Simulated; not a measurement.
# Timings for SrYAl3O7: PBE and r²SCAN

The system is a periodic cell of composition SrYAl3O7. A run at the r²SCAN level (24 atoms, 3×3×5 k mesh) needed 92 s, on 1 thread of an Intel Xeon Platinum 8488C (Sapphire Rapids). Every run below took under five minutes.

Cell: 24 atoms, space group Cmm2, edges of 7.856, 7.856 and 5.178 Å, angles of 90°, 90° and 91.2°, 13.31 Å³ per atom. Single points with forces, stress, populations and field gradients, computed with an electronic-structure code. Settings: a 3×3×5 k mesh; no spin polarisation. Each run used 1 thread of an Intel Xeon Platinum 8488C (Sapphire Rapids).

| Method | Basis | Gap (eV) | Pressure (GPa) | Largest force (eV/Å) | Wall time | Notes |
| --- | --- | --- | --- | --- | --- | --- |
| PBE | PAW, 420 eV | 4.21 | −0.5 | 0.142 | 58 s | also fields on a grid |
| r²SCAN | PAW, 500 eV | 4.81 | −4.4 | 0.340 | 92 s |  |

No cost ratio is given, since the runs differ in settings.

The r²SCAN run was launched with `dft run input.yaml --threads 1 --pin off --max-ram 2560MiB --backend cpu --events-out ev --progress --plain --runs-dir out`.

Times are wall-clock times, each measured once on a shared host, where other jobs can slow it. The program was a development build of December 2026, and later builds may differ in speed. Gaps are read on the k mesh, which can miss the band edges. Results belong to these settings; their convergence is not shown here.
